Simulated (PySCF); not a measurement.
# C8H11GaO at 2 levels of theory: results, times and hardware

C8H11GaO (SMILES c1co[c]([Ga]2[CH2]CC[CH2]2)c1) has 21 atoms, and is taken here as neutral and with spin multiplicity 1. An NMR calculation at the PBE0/pcSseg-1 level (249 basis functions) took 2.1 min in PySCF, on 1 thread of an Arm Neoverse N1.

Neighbour distances: Ga–C 1.94 to 1.98 Å, C–O 1.34 to 1.37 Å, C–C 1.37 to 1.54 Å, C–H 1.09 to 1.11 Å. NMR calculations, computed with PySCF 2.14.0 (with in-house routines). Settings: pcSseg-1 (249 functions); density fitting. Hardware for each run: 1 thread of an Arm Neoverse N1.

| Method | Mean C shielding (ppm) | Mean H shielding (ppm) | HOMO–LUMO gap (eV) | Wall time | Notes |
| --- | --- | --- | --- | --- | --- |
| PBE | 98.1 | 28.35 | 3.75 | 2.0 min |  |
| PBE0 | 102.4 | 28.47 | 5.62 | 2.1 min | also field gradients and fields on a grid |

No cost ratio is given, since the runs differ in settings.

Each time is the wall time of a single run on a shared host, where other jobs can slow it. Results belong to these settings; their convergence is not shown here.
